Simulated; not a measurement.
VCl2 at 2 levels of theory: results, times and hardware

The system is a crystal of composition VCl2. A relaxation of cell and atoms at the r²SCAN level (3 atoms, 9×9×6 k mesh) finished in 2.1 min, on 1 thread of an Arm Neoverse V1. Every run below took under five minutes.

Starting cell: 3 atoms, space group P-3m1, edges of 3.639, 3.639 and 6.091 Å, angles of 90°, 90° and 120°, 23.28 Å³ per atom. Relaxations of cell and atoms, computed with an electronic-structure code. Further output: populations. Settings: a 9×9×6 k mesh; spin-polarised.

Method      Basis        Relaxed volume (Å³/atom)  Gap (eV)  Net moment (μB)  Wall time  Hardware
PBE-D3(BJ)  PAW, 420 eV  21.15                     1.24      3.00             92 s       1 thread, Arm Neoverse N1
r²SCAN      PAW, 500 eV  22.90                     2.32      3.00             2.1 min    1 thread, Arm Neoverse V1

No ratio is drawn from the two times, since the runs differ in hardware and settings.

The r²SCAN run was launched with:
    dft run input.yaml --threads 1 --pin off --max-ram 2560MiB --backend cpu --events-out ev --progress --plain --runs-dir out

Times are wall-clock times, each measured once on a host shared with other jobs, which makes it rough. The program was a development build of December 2026, and later builds may differ in speed. With spin, its times can include a search for a lower state. Gaps are read on the k mesh, which can miss the band edges. Some runs may not have reached the lowest state. The results hold for the settings shown, and need not be converged.
